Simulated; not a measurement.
# Timings for C4H12AlN: BLYP, CCSD(T) and more

C4H12AlN (SMILES CC[N]([AlH2])CC) has 18 atoms, and is taken here as neutral and with spin multiplicity 1. A run at the CCSD(T)/def2-SVP level (148 basis functions) needed 29 s, on 4 threads of an Arm Neoverse V2. Every run below took under a minute.

Neighbour distances include: Al–N 1.78 Å, C–N 1.45 Å, C–C 1.51 to 1.52 Å, Al–H 1.58 to 1.59 Å. Single points, run with an electronic-structure code. Each one ran with 4 threads of an Arm Neoverse V2.

| Method | Basis | Energy (hartree) | Correlation energy (hartree) | HOMO–LUMO gap (eV) | Dipole (D) | Wall time | Notes |
| --- | --- | --- | --- | --- | --- | --- | --- |
| BLYP-D4 | def2-TZVPP (365 functions) | −456.83839 | – | 3.81 | – | 4.9 s |  |
| revPBE-D4 | def2-TZVPP (365 functions) | −456.84486 | – | 3.85 | – | 4.6 s |  |
| B97M-V | def2-TZVPP (365 functions) | −456.87223 | – | 4.22 | – | 21 s |  |
| r²SCAN-D4 | def2-TZVPP (365 functions) | −456.76882 | – | 4.31 | 1.45 | 11 s | also forces |
| BHLYP-D4 | def2-TZVPP (365 functions) | −456.80878 | – | 7.61 | – | 8.0 s |  |
| HSE06-D4 | def2-TZVPP (365 functions) | −456.53853 | – | 4.97 | – | 8.5 s |  |
| PBE0-D4 | def2-TZVPP (365 functions) | −456.55895 | – | 5.73 | – | 7.5 s |  |
| B2PLYP | def2-TZVPP (365 functions) | −456.60933 | – | – | – | 16 s | 10 frozen orbitals |
| MP2 | def2-TZVPP (365 functions) | −455.92581 | −1.00487 | – | – | 11 s | 10 frozen orbitals |
| RPA@PBE | def2-TZVPP (365 functions) | −456.56895 | −1.71385 | – | – | 16 s | 10 frozen orbitals |
| CCSD(T) | def2-SVP (148 functions) | −455.52697 | −0.92359 | – | – | 29 s | 10 frozen orbitals |

At the same numerical settings on the same kind of machine, B2PLYP/def2-TZVPP took about 3.3 times as long as BLYP-D4/def2-TZVPP, MP2/def2-TZVPP about 2.2 times and RPA@PBE/def2-TZVPP about 3.2 times. No ratio to BLYP-D4/def2-TZVPP is drawn for r²SCAN-D4/def2-TZVPP or CCSD(T)/def2-SVP, since the runs differ in settings.

The CCSD(T)/def2-SVP run was launched with `dft run in.yaml --threads 4 --pin off --events-out ev --progress --plain --max-ram 11315MiB`.

Each time is the wall time of a single run on a shared host, where other jobs can slow it. The program was a development build of December 2026, and later builds may differ in speed. Unless noted, its times include a search for a lower state from other starts. Results belong to these settings; their convergence is not shown here.
